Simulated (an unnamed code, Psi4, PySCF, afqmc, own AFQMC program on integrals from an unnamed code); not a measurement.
# GeH3: results and run times by method

GeH3 has 4 atoms, and is taken here as neutral and with spin multiplicity 4, which need not be its ground state. A run at the CCSDT(Q)/cc-pVTZ level (85 basis functions) took 4.1 min in the unnamed code, on 1 thread of an Intel Xeon Platinum 8488C (Sapphire Rapids).

Neighbour distances: Ge–H 1.54 Å. Single points, computed with the unnamed code.

| Method | Basis | Energy (hartree) | Correlation energy (hartree) | Wall time | Hardware | Notes |
| --- | --- | --- | --- | --- | --- | --- |
| LDA | cc-pVTZ (85 functions) | −2075.29380 | – | 5.0 s | 1 thread, Intel Xeon Platinum 8488C (Sapphire Rapids) | unrestricted |
| PBE | cc-pVTZ (85 functions) | −2078.17248 | – | 9.5 s | 1 thread, Intel Xeon Platinum 8488C (Sapphire Rapids) | unrestricted |
| r²SCAN | cc-pVTZ (85 functions) | −2078.48208 | – | 23 s | 1 thread, Intel Xeon Platinum 8488C (Sapphire Rapids) | unrestricted |
| HF | cc-pVTZ (85 functions) | −2076.81204 | – | 6.0 s | 1 thread, Intel Xeon Platinum 8488C (Sapphire Rapids) | unrestricted |
| B3LYP | cc-pVTZ (85 functions) | −2078.54009 | – | 11 s | 1 thread, Intel Xeon Platinum 8488C (Sapphire Rapids) | unrestricted |
| PBE0 | cc-pVTZ (85 functions) | −2078.22408 | – | 6.0 s | 1 thread, Intel Xeon Platinum 8488C (Sapphire Rapids) | unrestricted |
| ωB97M-V | cc-pVTZ (85 functions) | −2078.34862 | – | 20 s | 1 thread, Intel Xeon Platinum 8488C (Sapphire Rapids) | unrestricted |
| B2PLYP | cc-pVTZ (85 functions) | −2078.06245 | – | 18 s | 1 thread, Intel Xeon Platinum 8488C (Sapphire Rapids) | 14 frozen orbitals; unrestricted |
| MP2 | cc-pVDZ (42 functions) | −2076.84563 | −0.10938 | 10 s | 1 thread, Intel Xeon at 2.5 GHz | no frozen orbitals; unrestricted; also forces |
| RPA@PBE | cc-pVTZ (85 functions) | −2077.03344 | −0.25352 | 22 s | 1 thread, Intel Xeon Platinum 8488C (Sapphire Rapids) | 14 frozen orbitals; unrestricted |
| SC-NEVPT2(7,7) | 6-31G (35 functions) | −2076.66479 | – | 6.0 s | 1 thread, Arm Neoverse V2 | restricted open-shell |
| CCSD(T) | cc-pVTZ (85 functions) | −2076.94181 | −0.12974 | 56 s | 1 thread, Intel Xeon Platinum 8488C (Sapphire Rapids) | 14 frozen orbitals; unrestricted |
| CCSD(T) | def2-QZVPP (179 functions) | −2076.95694 | −0.13626 | 39 s | 1 × NVIDIA H100 + 1 thread, AMD EPYC 7R13 (Zen 3) | 14 frozen orbitals; unrestricted |
| CCSDT | 6-31G (35 functions) | −2076.61005 | −0.20842 | 91 s | 1 thread, Intel Xeon Platinum 8488C (Sapphire Rapids) | 9 frozen orbitals; unrestricted; also forces |
| CCSDT(Q) | cc-pVTZ (85 functions) | −2076.94526 | −0.13319 | 4.1 min | 1 thread, Intel Xeon Platinum 8488C (Sapphire Rapids) | 14 frozen orbitals; unrestricted |
| CCSDTQ | 6-31G (35 functions) | −2076.46427 | −0.06387 | 39 s | 1 thread, Arm Neoverse V2 | 14 frozen orbitals; restricted open-shell |
| full CI | 6-31G (35 functions) | −2076.46425 | – | 32 s | 1 thread, Arm Neoverse V2 | 14 frozen orbitals; restricted open-shell |

No ratio to PBE/cc-pVTZ is drawn for the higher levels, because of different hardware or settings or searches for a lower state. CCSDT(Q)/cc-pVTZ lies 3.45 millihartree below CCSD(T)/cc-pVTZ. The T1 diagnostic reaches 0.076, so coupled cluster is less dependable here than usual.

The geometry is the same as above. Single point, run with afqmc (an in-house AFQMC program). Settings: cc-pVTZ (85 functions); unrestricted; 7 correlated electrons; integrals made beforehand. AFQMC/CISD (phaseless, with the CISD trial state; statistical error 0.13 millihartree) result: energy −2076.94277 hartree.

Neighbour distances: Ge–H 1.54 Å. Single points, computed with Psi4 1.11. Settings: def2-TZVPP (90 functions); unrestricted.

| Method | Energy (hartree) | Correlation energy (hartree) | Dipole (D) | Notes |
| --- | --- | --- | --- | --- |
| PBE | −2078.13793 | – | 0.44 | also forces |
| r²SCAN | −2078.44644 | – | 0.44 | also forces |
| HF | −2076.77492 | – | 0.83 | also forces |
| ωB97M-V | −2078.31198 | – | 0.48 |  |
| B2PLYP | −2078.07149 | – | – | 9 frozen orbitals; density fitting for correlation |
| MP2 | −2077.01486 | −0.23994 | – | 9 frozen orbitals |
| MP3 | −2077.01881 | −0.24389 | – | 9 frozen orbitals |
| CCSD | −2077.03070 | −0.25579 | – | 9 frozen orbitals |

MP2 gives 94 % of the correlation energy of CCSD.

The geometry is the same as just above. Single points, computed with PySCF 2.14.0. Settings: unrestricted.

| Method | Basis | Energy (hartree) | Correlation energy (hartree) | Dipole (D) | Notes |
| --- | --- | --- | --- | --- | --- |
| PBE | def2-TZVPP (90 functions) | −2078.13793 | – | 0.44 |  |
| r²SCAN | def2-TZVPP (90 functions) | −2078.44662 | – | 0.44 |  |
| B3LYP | def2-TZVPP (90 functions) | −2078.50439 | – | 0.49 |  |
| B2PLYP | def2-TZVPP (90 functions) | −2078.07148 | – | – | 9 frozen orbitals |
| MP2 | STO-6G (21 functions) | −2065.57714 | −0.02519 | – | 9 frozen orbitals |
| CCSD(T) | def2-TZVPP (90 functions) | −2077.04060 | −0.26568 | – | 9 frozen orbitals |

The CCSDT(Q)/cc-pVTZ run was launched with `dft run in.yaml --threads 1 --pin off --events-out ev --progress --plain --max-ram 2393MiB`.

Each time is the wall time of a single run on a shared host, where other jobs can slow it. Other jobs may have used the GPU too. The times of the unnamed code are those of a development build of December 2026. Unless noted, its times include a search for a lower state from other starts. Results belong to these settings; their convergence is not shown here.
